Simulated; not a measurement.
# Timings for MnAuO2: PBE, PBE0 and more

The system is a crystal of composition MnAuO2. A run at the PBE0 level (4 atoms, 8×8×4 k mesh) finished in 2.3 min, on 4 threads of an Arm Neoverse V2, building on an earlier run. Every run below took under five minutes.

Starting cell: 4 atoms, space group C2/m, edges of 3.153, 3.153 and 6.286 Å, angles of 101.7°, 101.7° and 55.9°, 12.59 Å³ per atom. Relaxations at fixed volume, computed with an electronic-structure code. Further output: populations. Settings: a 10×10×4 k mesh; spin-polarised; started from an earlier run. Each run used 4 threads of an Arm Neoverse V1.

| Method | Basis | Gap (eV) | Net moment (μB) | Wall time | Notes |
| --- | --- | --- | --- | --- | --- |
| RPBE+U | PAW, 420 eV | none | 4.00 | 26 s | U = 3.9 eV on Mn |
| revPBE+U | PAW, 420 eV | none | 4.00 | 26 s | U = 3.9 eV on Mn |
| r²SCAN-D3(BJ)-ATM+U | PAW, 500 eV | 0.07 | 4.00 | 72 s | U = 1.9 eV on Mn |

No ratio to RPBE+U is drawn for r²SCAN-D3(BJ)-ATM+U, since the runs differ in settings.

The cell is the same as at the start above. Single points with forces, stress and populations, computed with an electronic-structure code. Settings: plane waves to 420 eV with PAW; an 8×8×4 k mesh; spin-polarised. Each one ran with 4 threads of an Arm Neoverse V2.

| Method | Gap (eV) | Pressure (GPa) | Largest force (eV/Å) | Net moment (μB) | Wall time | Notes |
| --- | --- | --- | --- | --- | --- | --- |
| PBE | none | 3.1 | 0.429 | 4.00 | 6.0 s | also fields on a grid |
| PBE0 | 1.56 | −1.6 | 0.688 | 4.00 | 2.3 min | started from an earlier run; also DOS |

No ratio is drawn from the two times, since the runs differ in settings. PBE0 gives a gap of 1.56 eV where PBE gives none.

The PBE0 run was launched with `dft run input.yaml --threads 4 --pin off --max-ram 8192MiB --backend cpu --events-out ev --progress --plain --runs-dir out`.

Each time is the wall time of a single run on a host shared with other jobs, which makes it rough. The times of the program are those of a development build of December 2026. With spin, its times can include a search for a lower state. Gaps are read on the k mesh, which can miss the band edges. Results belong to these settings; their convergence is not shown here.
